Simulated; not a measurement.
# The cost of calculations on C3H3KN

C3H3KN (SMILES C=CC#N.[K+]) has 8 atoms, and is taken here with a charge of +1 and with spin multiplicity 1. A run at the CCSD(T)/def2-TZVPPD level (235 basis functions) finished in 89 s, on 4 threads of an Arm Neoverse V1. Every run below took under five minutes.

Neighbour distances: C–N 1.15 Å, C–C 1.33 to 1.42 Å, C–H 1.08 Å. No bond of normal length joins K and C3H3N, which come within 3.99 Å. Single points, computed with an electronic-structure code. Settings: def2-TZVPPD (235 functions). Each run used 4 threads of an Arm Neoverse V1.

| Method | Energy (hartree) | Correlation energy (hartree) | HOMO–LUMO gap (eV) | Wall time | Notes |
| --- | --- | --- | --- | --- | --- |
| PBE-D4 | −770.23481 | – | – | 1.9 s |  |
| r²SCAN-D4 | −770.53054 | – | – | 3.6 s |  |
| B3LYP-D4 | −770.69389 | – | – | 2.6 s |  |
| PBE0-D4 | −770.29053 | – | 6.11 | 2.4 s |  |
| ωB97M-V | −770.57805 | – | – | 8.5 s |  |
| CCSD(T) | −769.73054 | −0.86980 | – | 89 s | 9 frozen orbitals |

With matching settings and hardware, r²SCAN-D4 took about 1.9 times as long as PBE-D4, ωB97M-V about 4.5 times and CCSD(T) about 47 times.

The CCSD(T) run was launched with `dft run in.yaml --threads 4 --pin off --events-out ev --progress --plain --max-ram 9574MiB`.

Times are wall-clock times, each measured once on a shared host, where other jobs can slow it. The times of the program are those of a development build of December 2026. Unless noted, its times include a search for a lower state from other starts. The results hold for the settings shown, and need not be converged.
